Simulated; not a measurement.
# C4H6N2S: results and run times by method

C4H6N2S (SMILES SCn1ccnc1) has 13 atoms, and is taken here as neutral and with spin multiplicity 1. A run at the r²SCAN-D4/def2-SVP level (132 basis functions) took 1.7 s, on 4 threads of an Arm Neoverse V1. Every run below took under ten seconds.

Neighbour distances include: C–S 1.85 Å, C–N 1.30 to 1.42 Å, C–C 1.36 Å, S–H 1.33 Å. Single points, run with an electronic-structure code. Each run used 4 threads of an Arm Neoverse V1.
- r²SCAN-D4 (def2-SVP, 132 functions; no search from other starts): 1.7 s; energy −663.21923 hartree
- HF (STO-3G, 45 functions): 0.16 s; energy −653.73448 hartree

No ratio is drawn from the two times, since the runs differ in settings.

The r²SCAN-D4/def2-SVP run was launched with `dft run input.yaml --threads 4 --pin off --max-ram 7830MiB --events-out events.jsonl --progress --plain --runs-dir runs`.

Times are wall-clock times, each measured once on a shared host, where other jobs can slow it. The times of the program are those of a development build of December 2026. Unless noted, its times include a search for a lower state from other starts. Results belong to these settings; their convergence is not shown here.
